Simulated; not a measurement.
# BSnH4: results and run times by method

BSnH4 has 6 atoms, and is taken here as neutral and with spin multiplicity 2. A run at the CCSD(T)/def2-TZVPP level (137 basis functions) needed 43 s, on 2 threads of an Intel Xeon Platinum 8175M (Skylake).

Neighbour distances: B–Sn 2.15 Å, Sn–H 1.71 Å, B–H 1.19 Å. Single points, run with an electronic-structure code. Settings: def2-TZVPP (137 functions); unrestricted; core potential. Each one ran with 2 threads of an Intel Xeon Platinum 8175M (Skylake).

| Method | Energy (hartree) | Correlation energy (hartree) | Wall time | Notes |
| --- | --- | --- | --- | --- |
| PBE-D4 | −241.43015 | – | 2.1 s |  |
| r²SCAN-D4 | −241.54497 | – | 3.8 s |  |
| B3LYP-D4 | −241.57421 | – | 2.5 s |  |
| PBE0-D4 | −241.45066 | – | 2.6 s |  |
| ωB97M-V | −241.40340 | – | 7.5 s |  |
| CCSD(T) | −240.76498 | −0.46200 | 43 s | 5 frozen orbitals |

No ratio to PBE-D4 is drawn for the higher levels, because of different settings or searches for a lower state.

The CCSD(T) run was launched with `dft run in.yaml --threads 2 --pin off --events-out ev --progress --plain --max-ram 4352MiB`.

Each time is the wall time of a single run on a shared host, where other jobs can slow it. The program was a development build of December 2026, and later builds may differ in speed. Unless noted, its times include a search for a lower state from other starts. Results belong to these settings; their convergence is not shown here.
